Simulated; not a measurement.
# Al16SbN15: results and run times by method

The system is a supercell of composition Al16SbN15 with a charge of −1 per cell. A run at the HSE06 level (32 atoms, 1×1×1 shifted k mesh) needed 29 s, on 8 threads of an Arm Neoverse V1, building on an earlier run. Every run below took under a minute.

Cell: 32 atoms, edges of 6.260, 6.260 and 10.035 Å, angles of 90°, 90° and 120°, 10.64 Å³ per atom. Single points with forces, computed with an electronic-structure code. Settings: a 1×1×1 shifted k mesh; spin-polarised; total moment held. Each run used 8 threads of an Arm Neoverse V1.

| Method | Basis | Gap (eV) | Largest force (eV/Å) | Net moment (μB) | Wall time | Notes |
| --- | --- | --- | --- | --- | --- | --- |
| PBE | PAW (an earlier set), 550 eV | 1.25 | 0.025 | 1.00 | 4.3 s |  |
| r²SCAN | PAW (an earlier set), 500 eV | 2.00 | 0.141 | 1.00 | 7.3 s |  |
| HSE06 | PAW (an earlier set), 420 eV | 2.44 | 0.133 | 1.00 | 29 s | started from an earlier run; also populations, field gradients and analysis of states |

No ratio to PBE is drawn for r²SCAN or HSE06, since the runs differ in settings. At one k point in this cell, the results of HSE06 may be off.

The HSE06 run was launched with `dft run input.yaml --threads 8 --pin off --max-ram 18841MiB --backend cpu --events-out ev --progress --plain --runs-dir out`.

Times are wall-clock times, each measured once on a host shared with other jobs, which makes it rough. The program was a development build of December 2026, and later builds may differ in speed. With spin, its times can include a search for a lower state. Gaps lie between the cell's highest filled and lowest empty level on the k mesh. The 1×1×1 mesh is coarse, and a denser one would cost more. The results hold for the settings shown, and need not be converged.
